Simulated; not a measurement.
# CH8ClNSi2: results and run times by method

CH8ClNSi2 (SMILES CN[SiH]([SiH3])Cl) has 13 atoms, and is taken here as neutral and with spin multiplicity 1. A run at the CCSD(T)/def2-TZVPP level (300 basis functions) needed 2.5 min, on 4 threads of an Intel Xeon Platinum 8581C (Emerald Rapids).

Neighbour distances include: Si–Cl 2.09 Å, Si–Si 2.34 Å, Si–N 1.70 Å, C–N 1.45 Å. Single points, run with an electronic-structure code. Hardware for each run: 4 threads of an Intel Xeon Platinum 8581C (Emerald Rapids).

| Method | Basis | Energy (hartree) | Correlation energy (hartree) | HOMO–LUMO gap (eV) | Dipole (D) | Wall time | Notes |
| --- | --- | --- | --- | --- | --- | --- | --- |
| PBE-D4 | def2-TZVPP (300 functions) | −1136.38699 | – | 4.96 | 2.20 | 2.4 s | also forces |
| r²SCAN-D4 | def2-TZVPP (300 functions) | −1136.85893 | – | 5.49 | 2.22 | 3.8 s | also forces |
| B3LYP-D4 | def2-TZVPP (300 functions) | −1137.08055 | – | 6.73 | 2.20 | 5.5 s | also forces |
| PBE0-D4 | def2-TZVPP (300 functions) | −1136.49615 | – | 7.13 | – | 3.6 s |  |
| ωB97X-V | def2-TZVPP (300 functions) | −1136.81149 | – | 11.55 | – | 7.0 s |  |
| B2PLYP | def2-TZVPP (300 functions) | −1136.53847 | – | – | – | 5.5 s | 17 frozen orbitals |
| MP2 | def2-QZVPP (564 functions) | −1135.41394 | −0.89179 | – | – | 23 s | 17 frozen orbitals |
| CCSD(T) | def2-TZVPP (300 functions) | −1135.41765 | −0.93117 | – | – | 2.5 min | 17 frozen orbitals |

With matching settings and hardware, r²SCAN-D4/def2-TZVPP took about 1.6 times as long as PBE-D4/def2-TZVPP, and B3LYP-D4/def2-TZVPP about 2.3 times. No ratio to PBE-D4/def2-TZVPP is drawn for the other higher levels, since the runs differ in settings.

The CCSD(T)/def2-TZVPP run was launched with `dft run in.yaml --threads 4 --pin off --events-out ev --progress --plain --max-ram 10444MiB`.

Each time is the wall time of a single run on a shared host, where other jobs can slow it. The program was a development build of December 2026, and later builds may differ in speed. Unless noted, its times include a search for a lower state from other starts. The results hold for the settings shown, and need not be converged.
